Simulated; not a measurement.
# What PBE and ωB97X-V cost for LiSi2H6

LiSi2H6 has 9 atoms, and is taken here with a charge of +1 and with spin multiplicity 1. A geometry optimisation at the ωB97X-V/def2-SVPD level (108 basis functions) finished in 1.9 min, on 1 thread of an Arm Neoverse V2. Every run below took under five minutes.

Neighbour distances at the start: Si–Si 2.38 Å, Li–Si 2.85 Å, Si–H 1.49 to 1.54 Å, Li–H 1.89 to 1.90 Å. Geometry optimisations, computed with an electronic-structure code. Settings: def2-SVPD (108 functions). Hardware for each run: 1 thread of an Arm Neoverse V2.

| Method | Energy (hartree) | Wall time |
| --- | --- | --- |
| PBE-D4 | −589.36158 | 13 s |
| ωB97X-V | −589.60318 | 1.9 min |

No cost ratio is given, because of possibly different numbers of steps.

The ωB97X-V run was launched with `dft run input.yaml --threads 1 --pin off --max-ram 2560MiB --backend cpu --events-out ev --progress --plain --runs-dir out`.

Each time is the wall time of a single run on a shared host, where other jobs can slow it. The program was a development build of December 2026, and later builds may differ in speed. Unless noted, its times include a search for a lower state from other starts. The results hold for the settings shown, and need not be converged.
